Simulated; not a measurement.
# C3H8F2OSi: results and run times by method

C3H8F2OSi (SMILES CCO[Si](C)(F)F) has 15 atoms, and is taken here as neutral and with spin multiplicity 1. A run at the CCSD(T)/def2-TZVPP level (340 basis functions) needed 8.0 s, on one NVIDIA H100 GPU and 2 threads of an AMD EPYC 7R13 (Zen 3). Every run below took under ten seconds.

Neighbour distances include: Si–F 1.59 Å, Si–O 1.61 Å, Si–C 1.83 Å, C–O 1.42 Å. Single points, run with an electronic-structure code. Each one ran with one NVIDIA H100 GPU and 2 threads of an AMD EPYC 7R13 (Zen 3).

| Method | Basis | Energy (hartree) | Correlation energy (hartree) | HOMO–LUMO gap (eV) | Dipole (D) | Wall time | Notes |
| --- | --- | --- | --- | --- | --- | --- | --- |
| PBE-D4 | def2-TZVPP (340 functions) | −683.34278 | – | 7.41 | 1.36 | 2.2 s | also forces |
| r²SCAN-D4 | def2-TZVPP (340 functions) | −683.71370 | – | 8.48 | 1.38 | 3.2 s | also forces |
| PBE0-D4 | def2-TZVPP (340 functions) | −683.39442 | – | 9.87 | – | 2.4 s |  |
| ωB97M-V | def2-TZVPP (340 functions) | −683.77297 | – | 13.74 | 1.38 | 3.5 s | also forces |
| ωB97X-V | def2-TZVPP (340 functions) | −683.75628 | – | 14.24 | – | 2.5 s |  |
| B2PLYP | def2-TZVPP (340 functions) | −683.54459 | – | – | – | 2.6 s | 11 frozen orbitals |
| MP2 | def2-QZVPP (652 functions) | −682.84743 | −1.48218 | – | – | 3.8 s | 11 frozen orbitals |
| CCSD(T) | def2-TZVPP (340 functions) | −682.79861 | −1.46204 | – | – | 8.0 s | 11 frozen orbitals |

No ratio to PBE-D4/def2-TZVPP is drawn for the higher levels, because of different settings or a GPU on a shared host.

The CCSD(T)/def2-TZVPP run was launched with `dft run in.yaml --threads 2 --pin off --events-out ev --progress --plain --max-ram 22528MiB --backend cuda --devices 0, --max-vram 18GiB`.

Each time is the wall time of a single run on a shared host, where other jobs can slow it. Other jobs may have used the GPU too. The times of the program are those of a development build of December 2026. Unless noted, its times include a search for a lower state from other starts. Results belong to these settings; their convergence is not shown here.
